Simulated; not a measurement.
# Timings for C2H4Li: PBE, CCSD(T) and more

C2H4Li has 7 atoms, and is taken here as neutral and with spin multiplicity 2. A run at the CCSD(T)/def2-TZVPP level (137 basis functions) finished in 36 s, on 2 threads of an Arm Neoverse V2. Every run below took under a minute.

Neighbour distances: C–C 1.33 Å, C–H 1.08 to 1.09 Å. No bond of normal length joins Li and C2H4, which come within 2.79 Å. Single points, run with an electronic-structure code. Settings: def2-TZVPP (137 functions); unrestricted. Each run used 2 threads of an Arm Neoverse V2.
- PBE-D4: 3.1 s; energy −85.97160 hartree
- r²SCAN-D4: 11 s; energy −86.04529 hartree
- B3LYP-D4: 3.6 s; energy −86.12771 hartree
- PBE0-D4: 3.4 s; energy −85.98679 hartree
- ωB97M-V: 16 s; energy −86.03984 hartree
- CCSD(T) (2 frozen orbitals): 36 s; energy −85.90837 hartree, correlation energy −0.41183 hartree

No ratio to PBE-D4 is drawn for the higher levels, because of different settings or searches for a lower state.

The CCSD(T) run was launched with `dft run in.yaml --threads 2 --pin off --events-out ev --progress --plain --max-ram 4352MiB`.

Times are wall-clock times, each measured once on a host shared with other jobs, which makes it rough. The program was a development build of December 2026, and later builds may differ in speed. Unless noted, its times include a search for a lower state from other starts. Results belong to these settings; their convergence is not shown here.
